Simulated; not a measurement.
# CH4BNS3 at 11 levels of theory: results, times and hardware

CH4BNS3 has 10 atoms, and is taken here as neutral and with spin multiplicity 1. A run at the CCSD(T)/def2-TZVPP level (275 basis functions) finished in 4.5 min, on 4 threads of an Arm Neoverse V1. Every run below took under five minutes.

Neighbour distances include: S–S 2.04 to 2.06 Å, C–S 1.89 Å, B–S 1.87 to 2.30 Å, C–N 1.41 Å. Single points, run with an electronic-structure code. Each one ran with 4 threads of an Arm Neoverse V1.

| Method | Basis | Energy (hartree) | Correlation energy (hartree) | HOMO–LUMO gap (eV) | Dipole (D) | Wall time | Notes |
| --- | --- | --- | --- | --- | --- | --- | --- |
| BLYP-D4 | def2-TZVPP (275 functions) | −1314.80788 | – | 3.13 | – | 3.3 s |  |
| revPBE-D4 | def2-TZVPP (275 functions) | −1314.62696 | – | 3.18 | – | 3.1 s |  |
| B97M-V | def2-TZVPP (275 functions) | −1314.53249 | – | 3.67 | – | 14 s |  |
| r²SCAN-D4 | def2-TZVPP (275 functions) | −1314.69056 | – | 3.51 | 2.43 | 8.0 s | also forces |
| BHLYP-D4 | def2-TZVPP (275 functions) | −1314.76503 | – | 7.24 | – | 5.5 s |  |
| HSE06-D4 | def2-TZVPP (275 functions) | −1314.26063 | – | 4.42 | – | 5.5 s |  |
| PBE0-D4 | def2-TZVPP (275 functions) | −1314.28967 | – | 5.20 | – | 5.5 s |  |
| PBE-QIDH | def2-TZVPP (275 functions) | −1313.99984 | – | – | – | 9.0 s | 18 frozen orbitals |
| MP2 | def2-QZVPP (501 functions) | −1313.16586 | −1.08658 | – | – | 33 s | 18 frozen orbitals |
| RPA@PBE | def2-TZVPP (275 functions) | −1313.60711 | −1.64689 | – | – | 8.0 s | 18 frozen orbitals |
| CCSD(T) | def2-TZVPP (275 functions) | −1313.15134 | −1.11111 | – | – | 4.5 min | 18 frozen orbitals |

On like hardware and at like settings, PBE-QIDH/def2-TZVPP took about 2.7 times as long as BLYP-D4/def2-TZVPP, RPA@PBE/def2-TZVPP about 2.4 times and CCSD(T)/def2-TZVPP about 81 times. No ratio to BLYP-D4/def2-TZVPP is drawn for r²SCAN-D4/def2-TZVPP or MP2/def2-QZVPP, since the runs differ in settings.

The CCSD(T)/def2-TZVPP run was launched with `dft run in.yaml --threads 4 --pin off --events-out ev --progress --plain --max-ram 10444MiB`.

Times are wall-clock times, each measured once on a host shared with other jobs, which makes it rough. The program was a development build of December 2026, and later builds may differ in speed. Unless noted, its times include a search for a lower state from other starts. Results belong to these settings; their convergence is not shown here.
